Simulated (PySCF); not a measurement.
# What PBE0 and B3LYP cost for C6H6F2

C6H6F2 (SMILES FC=C1C=C1CCF) has 14 atoms, and is taken here as neutral and with spin multiplicity 1. An NMR calculation at the B3LYP/pcSseg-1 level (166 basis functions) took 31 s in PySCF, on 1 thread of an Arm Neoverse N1.

Neighbour distances: C–F 1.35 to 1.37 Å, C–C 1.32 to 1.51 Å, C–H 1.09 to 1.10 Å. NMR calculations, run with PySCF 2.14.0 (with in-house routines). Settings: pcSseg-1 (166 functions); density fitting. Hardware for each run: 1 thread of an Arm Neoverse N1.

| Method | Mean C shielding (ppm) | Mean H shielding (ppm) | HOMO–LUMO gap (eV) | Wall time | Notes |
| --- | --- | --- | --- | --- | --- |
| B3LYP | 77.3 | 26.51 | 4.86 | 31 s |  |
| PBE0 | 83.2 | 26.39 | 5.31 | 35 s | also field gradients |

No cost ratio is given, since the runs differ in settings.

Each time is the wall time of a single run on a shared host, where other jobs can slow it. The results hold for the settings shown, and need not be converged.
